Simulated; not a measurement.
# Timings for B3Te3Cl3: PBE, RPA@PBE and more

B3Te3Cl3 has 9 atoms, and is taken here as neutral and with spin multiplicity 1. A run at the RPA@PBE/def2-SVP level (174 basis functions) took 7.5 s, on 4 threads of an Arm Neoverse V2, building on an earlier run.

Neighbour distances: B–Te 2.15 Å, B–Cl 1.76 Å. Single points, computed with an electronic-structure code. Settings: no search from other starts. Each run used 4 threads of an Arm Neoverse V2.
- PBE-D4 (def2-SVP, 174 functions; core potential; started from an earlier run): 2.9 s; energy −2258.26681 hartree, HOMO–LUMO gap 3.17 eV
- r²SCAN-D4 (def2-TZVP, 354 functions; core potential; started from an earlier run): 16 s; energy −2259.70548 hartree, HOMO–LUMO gap 3.52 eV
- HF (STO-3G, 123 functions): 2.5 s; energy −21078.52641 hartree, HOMO–LUMO gap 11.92 eV
- PBE0-D4 (def2-SVP, 174 functions; core potential; started from an earlier run): 5.0 s; energy −2258.44180 hartree, HOMO–LUMO gap 4.82 eV
- MP2 (def2-SVP, 174 functions; 30 frozen orbitals; core potential; started from an earlier run): 4.2 s; energy −2254.23817 hartree, correlation energy −0.99818 hartree
- RPA@PBE (def2-SVP, 174 functions; 30 frozen orbitals; core potential; started from an earlier run): 7.5 s; energy −2254.73241 hartree, correlation energy −1.58436 hartree

No ratio to PBE-D4/def2-SVP is drawn for the higher levels, because of different settings or a start from an earlier run.

The RPA@PBE/def2-SVP run was launched with `dft run in.yaml --threads 4 --pin off --events-out ev --progress --plain --max-ram 4787MiB`.

Each time is the wall time of a single run on a host shared with other jobs, which makes it rough. The times of the program are those of a development build of December 2026. Results belong to these settings; their convergence is not shown here.
